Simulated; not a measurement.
# How long does r²SCAN take for Si2HOF2?

Si2HOF2 (SMILES O=[Si](F)[SiH]F) has 6 atoms, and is taken here as neutral and with spin multiplicity 2. A run at the r²SCAN-D4/def2-SVP level (83 basis functions) took 2.4 s, on 1 thread of an Intel Xeon 6975P-C (Granite Rapids). Every run below took under ten seconds.

Neighbour distances: Si–Si 2.25 Å, Si–F 1.62 Å, Si–O 1.51 Å, Si–H 1.46 Å. Single points, run with an electronic-structure code. Settings: unrestricted. Each run used 1 thread of an Intel Xeon 6975P-C (Granite Rapids).

| Method | Basis | Energy (hartree) | Wall time | Notes |
| --- | --- | --- | --- | --- |
| r²SCAN-D4 | def2-SVP (83 functions) | −853.98316 | 2.4 s | no search from other starts |
| HF | STO-3G (34 functions) | −841.63546 | 0.87 s |  |

No cost ratio is given, since the runs differ in settings. ⟨S²⟩ of the unrestricted determinant reaches 1.18, against 0.75 for a pure spin state.

The r²SCAN-D4/def2-SVP run was launched with `dft run input.yaml --threads 1 --pin off --max-ram 2610MiB --events-out events.jsonl --progress --plain --runs-dir runs`.

Each time is the wall time of a single run on a host shared with other jobs, which makes it rough. The times of the program are those of a development build of December 2026. Unless noted, its times include a search for a lower state from other starts. The results hold for the settings shown, and need not be converged.
